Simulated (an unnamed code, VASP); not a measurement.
Timings for AuSn: PBE, B3LYP and more

The system is a crystal of composition AuSn. A run at the B3LYP level (4 atoms, 4×4×3 k mesh) needed 17 s in the unnamed code, on 2 threads of an Intel Xeon Platinum 8488C (Sapphire Rapids).

Cell: 4 atoms, space group P6_3/mmc, edges of 4.314, 4.314 and 5.512 Å, angles of 90°, 90° and 120°, 22.21 Å³ per atom. Single points with forces and stress, computed with the unnamed code. Settings: no spin polarisation.

Method  Basis        k mesh  Gap (eV)  Pressure (GPa)  Wall time  Hardware                                                Notes
PBE     PAW, 420 eV  6×6×4   none      6.5             2.1 s      1 thread, Intel Xeon 6975P-C (Granite Rapids)
PBEsol  PAW, 420 eV  6×6×4   none      1.5             3.3 s      1 thread, Arm Neoverse V2
r²SCAN  PAW, 500 eV  6×6×4   none      3.4             11 s       1 thread, Arm Neoverse V1
HF      PAW, 420 eV  4×4×3   none      9.2             33 s       2 threads, AMD EPYC 7R13 (Zen 3)                        also fields on a grid
B3LYP   PAW, 420 eV  4×4×3   none      10.1            17 s       2 threads, Intel Xeon Platinum 8488C (Sapphire Rapids)  also fields on a grid
HSE06   PAW, 420 eV  6×6×4   none      3.3             1.8 min    1 thread, Arm Neoverse V2
PBE0    PAW, 420 eV  4×4×3   none      3.4             54 s       2 threads, Intel Xeon Platinum 8488C (Sapphire Rapids)  also fields on a grid

No ratio to PBE is drawn for the higher levels, since the runs differ in hardware or settings.

The starting cell is the same as above. Relaxations of cell and atoms, run with VASP 6.6.1. Settings: plane waves to 600 eV with PAW (Au, Sn_d); a 12×12×7 k mesh; no spin polarisation. Each one ran with 1 MPI rank on an Intel Xeon 6975P-C (Granite Rapids).

Method  Relaxed volume (Å³/atom)  Gap (eV)
PBEsol  22.56                     none
r²SCAN  23.05                     none

The cell relaxes to 23.05 Å³ per atom with r²SCAN, against 22.56 with PBEsol.

The B3LYP run was launched with:
    dft run input.yaml --threads 2 --pin off --max-ram 5632MiB --backend cpu --events-out ev --progress --plain --runs-dir out

Each time is the wall time of a single run on a shared host, where other jobs can slow it. The times of the unnamed code are those of a development build of December 2026. Results belong to these settings; their convergence is not shown here.
